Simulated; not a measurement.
# C5H14Si at 3 levels of theory: results, times and hardware

C5H14Si has 20 atoms, and is taken here with a charge of +1 and with spin multiplicity 2. A run at the CCSD(T)/def2-SVP level (158 basis functions) took 4.6 min, on 4 threads of an Intel Xeon at 2.5 GHz, building on an earlier run. Every run below took under five minutes.

Neighbour distances: Si–C 1.89 to 1.90 Å, C–C 1.53 to 1.54 Å, Si–H 1.51 Å, C–H 1.11 Å. Single points, run with an electronic-structure code. Settings: unrestricted; no search from other starts. Each one ran with 4 threads of an Intel Xeon at 2.5 GHz.

| Method | Basis | Energy (hartree) | Correlation energy (hartree) | Wall time | Notes |
| --- | --- | --- | --- | --- | --- |
| PBE-D4 | def2-TZVP (276 functions) | −487.76159 | – | 20 s | started from an earlier run |
| PBE0-D4 | def2-TZVP (276 functions) | −487.81894 | – | 28 s |  |
| CCSD(T) | def2-SVP (158 functions) | −486.78209 | −0.93313 | 4.6 min | 10 frozen orbitals; started from an earlier run |

No ratio to PBE-D4/def2-TZVP is drawn for PBE0-D4/def2-TZVP or CCSD(T)/def2-SVP, since the runs differ in settings.

The CCSD(T)/def2-SVP run was launched with `dft run in.yaml --threads 4 --pin off --events-out ev --progress --plain --max-ram 4787MiB`.

Each time is the wall time of a single run on a host shared with other jobs, which makes it rough. The program was a development build of December 2026, and later builds may differ in speed. The results hold for the settings shown, and need not be converged.
